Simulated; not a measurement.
# Timings for B7Ge: PBE and PBE0

B7Ge has 8 atoms, and is taken here with a charge of +1 and with spin multiplicity 1. A run at the PBE0-D4/def2-TZVP level (265 basis functions) finished in 4.8 s, on 4 threads of an Arm Neoverse V2, building on an earlier run.

Neighbour distances: B–Ge 1.99 Å, B–B 1.58 to 1.96 Å. Single points, computed with an electronic-structure code. Settings: def2-TZVP (265 functions); no search from other starts; started from an earlier run. Each run used 4 threads of an Arm Neoverse V2.
- PBE-D4: 3.0 s; energy −2249.93863 hartree, HOMO–LUMO gap 1.54 eV
- PBE0-D4: 4.8 s; energy −2250.00498 hartree, HOMO–LUMO gap 3.21 eV

No cost ratio is given, because of a start from an earlier run.

The PBE0-D4 run was launched with `dft run in.yaml --threads 4 --pin off --events-out ev --progress --plain --max-ram 4787MiB`.

Times are wall-clock times, each measured once on a host shared with other jobs, which makes it rough. The program was a development build of December 2026, and later builds may differ in speed. The results hold for the settings shown, and need not be converged.
